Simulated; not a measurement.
# The cost of calculations on C4H9NSi2

C4H9NSi2 (SMILES C#C[SiH2]N([SiH3])C=C) has 16 atoms, and is taken here as neutral and with spin multiplicity 1. A run at the CCSD(T)/def2-SVP level (151 basis functions) took 18 s, on 2 threads of an Intel Xeon 6975P-C (Granite Rapids). Every run below took under a minute.

Neighbour distances include: Si–N 1.75 to 1.77 Å, Si–C 1.84 Å, C–N 1.40 Å, C–C 1.22 to 1.34 Å. Single points, computed with an electronic-structure code. Hardware for each run: 2 threads of an Intel Xeon 6975P-C (Granite Rapids).
- MP2 (def2-TZVPP, 365 functions; 15 frozen orbitals): 15 s; energy −790.17661 hartree, correlation energy −1.07969 hartree
- CCSD(T) (def2-SVP, 151 functions; 15 frozen orbitals): 18 s; energy −789.63639 hartree, correlation energy −0.98691 hartree

No ratio is drawn from the two times, since the runs differ in settings.

Another geometry was used too. Neighbour distances include: Si–N 1.75 Å, Si–C 1.85 Å, C–N 1.39 Å, C–C 1.20 to 1.33 Å. Single point, computed with an electronic-structure code. Settings: def2-SVP (151 functions); no search from other starts. r²SCAN-D4 took 1.9 s on 2 threads of an Intel Xeon 6975P-C (Granite Rapids). Result: energy −790.99841 hartree, HOMO–LUMO gap 4.34 eV.

The CCSD(T)/def2-SVP run was launched with `dft run input.yaml --threads 2 --pin off --max-ram 5220MiB --events-out events.jsonl --progress --plain --runs-dir runs`.

Each time is the wall time of a single run on a shared host, where other jobs can slow it. The times of the program are those of a development build of December 2026. Unless noted, its times include a search for a lower state from other starts. The results hold for the settings shown, and need not be converged.
